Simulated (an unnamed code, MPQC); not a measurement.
# BH2O2: results and run times by method

BH2O2 (SMILES OB=[OH+]) has 5 atoms, and is taken here with a charge of +1 and with spin multiplicity 1. A run at the CCSD(T)/def2-TZVPP level (121 basis functions) needed 3.8 s in the unnamed code, on 2 threads of an Arm Neoverse V2. Every run below took under a minute.

Neighbour distances: B–O 1.26 Å, O–H 0.97 Å. Single points, computed with the unnamed code. Settings: def2-TZVPP (121 functions). Each run used 2 threads of an Arm Neoverse V2.

| Method | Energy (hartree) | Correlation energy (hartree) | HOMO–LUMO gap (eV) | Wall time | Notes |
| --- | --- | --- | --- | --- | --- |
| PBE-D4 | −176.16075 | – | – | 0.60 s |  |
| r²SCAN-D4 | −176.26829 | – | – | 1.1 s |  |
| B3LYP-D4 | −176.36625 | – | – | 0.65 s |  |
| PBE0-D4 | −176.16292 | – | 11.87 | 0.65 s |  |
| ωB97M-V | −176.30735 | – | – | 2.2 s |  |
| CCSD(T) | −176.03463 | −0.56760 | – | 3.8 s | 3 frozen orbitals |

With matching settings and hardware, ωB97M-V took about 2.0 times as long as r²SCAN-D4, and CCSD(T) about 3.3 times. No ratio to r²SCAN-D4 is drawn for B3LYP-D4 or PBE0-D4, because of a very short run.

Another geometry was used too. Neighbour distances: B–O 1.34 Å, O–H 0.97 Å. Single point, computed with MPQC 2.3.1. Settings: def2-SVPD (82 functions); started from an earlier run. MP2 (3 frozen orbitals) took 11 s on 1 thread of an Arm Neoverse V2. Result: energy −175.62349 hartree, correlation energy −0.45090 hartree.

The CCSD(T)/def2-TZVPP run was launched with `dft run in.yaml --threads 2 --pin off --events-out ev --progress --plain --max-ram 4352MiB`.

Each time is the wall time of a single run on a shared host, where other jobs can slow it. The unnamed code was a development build of December 2026, and later builds may differ in speed. Unless noted, its times include a search for a lower state from other starts. The results hold for the settings shown, and need not be converged.
